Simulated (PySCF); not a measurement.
# C8H8O4 at 3 levels of theory: results, times and hardware

C8H8O4 (SMILES O=C(O)C(O)c1cccc(O)c1) has 20 atoms, and is taken here as neutral and with spin multiplicity 1. An NMR calculation at the B3LYP/pcSseg-1 level (244 basis functions) took 78 s in PySCF, on 1 thread of an Intel Xeon at 2.3 GHz. Every run below took under five minutes.

Neighbour distances: C–O 1.20 to 1.40 Å, C–C 1.38 to 1.52 Å, O–H 0.97 Å, C–H 1.08 to 1.10 Å. NMR calculations, run with PySCF 2.14.0 (with in-house routines). Settings: pcSseg-1 (244 functions); density fitting. Each run used 1 thread of an Intel Xeon at 2.3 GHz.

| Method | Mean C shielding (ppm) | Mean H shielding (ppm) | HOMO–LUMO gap (eV) | Wall time |
| --- | --- | --- | --- | --- |
| PBE | 51.5 | 25.75 | 3.94 | 1.8 min |
| B3LYP | 47.9 | 25.88 | 5.53 | 78 s |
| PBE0 | 53.9 | 25.69 | 5.95 | 73 s |

At the same numerical settings on the same kind of machine, PBE0 took about 0.67 times as long as PBE. A ratio under one can come from fewer iterations or a quieter host.

Times are wall-clock times, each measured once on a host shared with other jobs, which makes it rough. The results hold for the settings shown, and need not be converged.
